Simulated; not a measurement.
# How long does CCSD(T) take for C5H3F2P?

C5H3F2P (SMILES Fc1ccpcc1F) has 11 atoms, and is taken here as neutral and with spin multiplicity 1. A run at the CCSD(T)/def2-SVP level (131 basis functions) took 17 s, on 2 threads of an Intel Xeon 6975P-C (Granite Rapids). Every run below took under a minute.

Neighbour distances: C–P 1.75 to 1.76 Å, C–F 1.34 Å, C–C 1.39 to 1.41 Å, C–H 1.10 Å. Single points, run with an electronic-structure code. Hardware for each run: 2 threads of an Intel Xeon 6975P-C (Granite Rapids).
- MP2 (def2-TZVPP, 301 functions; 12 frozen orbitals): 15 s; energy −732.24731 hartree, correlation energy −1.41566 hartree
- CCSD(T) (def2-SVP, 131 functions; 12 frozen orbitals): 17 s; energy −731.45289 hartree, correlation energy −1.20166 hartree

No cost ratio is given, since the runs differ in settings.

Another geometry was used too. Neighbour distances: C–P 1.73 to 1.74 Å, C–F 1.35 Å, C–C 1.38 to 1.39 Å, C–H 1.08 Å. Single point, computed with an electronic-structure code. Settings: def2-SVP (131 functions); no search from other starts. r²SCAN-D4 took 2.0 s on 2 threads of an Intel Xeon 6975P-C (Granite Rapids). Result: energy −732.73213 hartree, HOMO–LUMO gap 4.11 eV.

The CCSD(T)/def2-SVP run was launched with `dft run input.yaml --threads 2 --pin off --max-ram 5220MiB --events-out events.jsonl --progress --plain --runs-dir runs`.

Times are wall-clock times, each measured once on a host shared with other jobs, which makes it rough. The program was a development build of December 2026, and later builds may differ in speed. Unless noted, its times include a search for a lower state from other starts. Results belong to these settings; their convergence is not shown here.
